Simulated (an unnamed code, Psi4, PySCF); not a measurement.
SnH4 at 17 levels of theory: results, times and hardware

SnH4 has 5 atoms, and is taken here with a charge of +1 and with spin multiplicity 2. A run at the CCSDTQ/def2-SVP level (46 basis functions) needed 57 s in the unnamed code, on one NVIDIA H100 GPU and 2 threads of an AMD EPYC 7R13 (Zen 3). Every run below took under five minutes.

Neighbour distances: Sn–H 1.70 Å. Single points, run with the unnamed code. Settings: unrestricted; core potential.

Method    Basis                       Energy (hartree)  Correlation energy (hartree)  Wall time  Hardware                                            Notes
PBE       def2-SVP (46 functions)     −216.22398        –                             5.5 s      1 thread, AMD EPYC 7R13 (Zen 3)
B97M-V    def2-SVP (46 functions)     −216.23445        –                             17 s       1 thread, AMD EPYC 7R13 (Zen 3)
r²SCAN    def2-SVP (46 functions)     −216.31152        –                             10 s       1 thread, AMD EPYC 7R13 (Zen 3)
HF        def2-SVP (46 functions)     −215.23008        –                             1.5 s      1 thread, AMD EPYC 7R13 (Zen 3)
B3LYP     def2-SVP (46 functions)     −216.31129        –                             5.5 s      1 thread, AMD EPYC 7R13 (Zen 3)
PBE0      def2-SVP (46 functions)     −216.23153        –                             6.5 s      1 thread, AMD EPYC 7R13 (Zen 3)
ωB97M-V   def2-SVP (46 functions)     −216.15609        –                             17 s       1 thread, AMD EPYC 7R13 (Zen 3)
B2PLYP    def2-SVP (46 functions)     −215.93224        –                             5.5 s      1 thread, AMD EPYC 7R13 (Zen 3)                     9 frozen orbitals
RPA@PBE   def2-SVP (46 functions)     −215.44440        −0.25342                      6.5 s      1 thread, AMD EPYC 7R13 (Zen 3)                     9 frozen orbitals
CCSD(T)   def2-SVP (46 functions)     −215.34096        −0.11089                      3.8 s      1 thread, AMD EPYC 7R13 (Zen 3)                     9 frozen orbitals
CCSD(T)   def2-TZVPP (106 functions)  −215.37393        −0.13098                      30 s       1 × NVIDIA H100 + 2 threads, AMD EPYC 7R13 (Zen 3)  9 frozen orbitals; also forces
CCSDT(Q)  def2-SVP (46 functions)     −215.34195        −0.11187                      16 s       1 thread, AMD EPYC 7R13 (Zen 3)                     9 frozen orbitals
CCSDTQ    def2-SVP (46 functions)     −215.34197        −0.11189                      57 s       1 × NVIDIA H100 + 2 threads, AMD EPYC 7R13 (Zen 3)  9 frozen orbitals

No ratio to PBE/def2-SVP is drawn for the higher levels, because of different hardware or settings or searches for a lower state. CCSDTQ/def2-SVP lies 1.01 millihartree below CCSD(T)/def2-SVP. A busy host probably lengthened the run of CCSDTQ/def2-SVP.

Neighbour distances: Sn–H 1.70 Å. Single points, computed with Psi4 1.11. Settings: def2-SVPD (64 functions); unrestricted; core potential.

Method      Energy (hartree)  Correlation energy (hartree)  Notes
PBE         −216.22472        –                             also forces
M06-L       −216.39814        –                             also forces
B3LYP       −216.31192        –                             also forces
DSD-PBEP86  −215.75600        –                             4 frozen orbitals; density fitting for correlation
MP2         −215.34678        −0.11594                      4 frozen orbitals
MP3         −215.36678        −0.13595                      4 frozen orbitals

The geometry is the same as just above. Single points, computed with the unnamed code. Settings: STO-3G (31 functions); unrestricted. Each run used 1 thread of an Arm Neoverse V2.

Method   Energy (hartree)  Wall time  Notes
PBE      −5966.73396       5.4 s
full CI  −5965.32767       14 s       18 frozen orbitals

No ratio is drawn from the two times, because of searches for a lower state.

The geometry is the same as just above. Single points, run with PySCF 2.14.0. Settings: def2-SVPD (64 functions); unrestricted; core potential. Each one ran with 1 thread of an Arm Neoverse V2.

Method   Energy (hartree)  Correlation energy (hartree)  Notes
PBE      −216.22472        –
r²SCAN   −216.31204        –
PBE0     −216.23203        –
B2PLYP   −215.94451        –                             4 frozen orbitals
CCSD(T)  −215.37915        −0.16608                      4 frozen orbitals

The CCSDTQ/def2-SVP run was launched with:
    dft run in.yaml --threads 2 --pin off --events-out ev --progress --plain --max-ram 16896MiB --backend cuda --devices 0, --max-vram 18GiB

Times are wall-clock times, each measured once on a host shared with other jobs, which makes it rough. Other jobs may have used the GPU too. The times of the unnamed code are those of a development build of December 2026. Unless noted, its times include a search for a lower state from other starts. Results belong to these settings; their convergence is not shown here.
